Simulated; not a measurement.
# What PBEsol and HSE06 cost for Si71N96

The system is a supercell of composition Si71N96. A run at the HSE06 level (167 atoms, 1×1×1 shifted k mesh) needed 4.2 min, on one NVIDIA GB300 GPU and 8 threads of an Arm Neoverse V2.

Cell: 167 atoms, edges of 15.249, 15.249 and 8.731 Å, angles of 90°, 90° and 120°, 10.53 Å³ per atom. Single point with forces, populations and analysis of states, run with an electronic-structure code. Settings: plane waves to 420 eV with PAW; a 1×1×1 shifted k mesh; spin-polarised; symmetry off. HSE06 took 4.2 min on one NVIDIA GB300 GPU and 8 threads of an Arm Neoverse V2. Result: gap 1.26 eV, largest force 1.475 eV/Å, net moment 4.00 μB.

The forces show that the atoms are well away from equilibrium.

Starting cell: 167 atoms, edges of 15.249, 15.249 and 8.731 Å, angles of 90°, 90° and 120°, 10.53 Å³ per atom. Its atoms' positions may differ from those above. Relaxation of the atoms, run with an electronic-structure code. Further output: populations. Settings: plane waves to 420 eV with PAW; a 1×1×1 shifted k mesh; spin-polarised; symmetry off. PBEsol took 35 s on one NVIDIA GB300 GPU and 8 threads of an Arm Neoverse V2. Result: gap 0.16 eV, net moment 4.00 μB.

The HSE06 run was launched with `dft run in.yaml --threads 8 --pin off --max-ram 118750MiB --runs-dir r --events-out ev --progress --plain --backend cuda --devices 0,`.

Each time is the wall time of a single run on a shared host, where other jobs can slow it. Other jobs may have used the GPU too. The times of the program are those of a development build of December 2026. With spin, its times can include a search for a lower state. Gaps lie between the cell's highest filled and lowest empty level on the k mesh. The 1×1×1 mesh is coarse, and a denser one would cost more. Results belong to these settings; their convergence is not shown here.
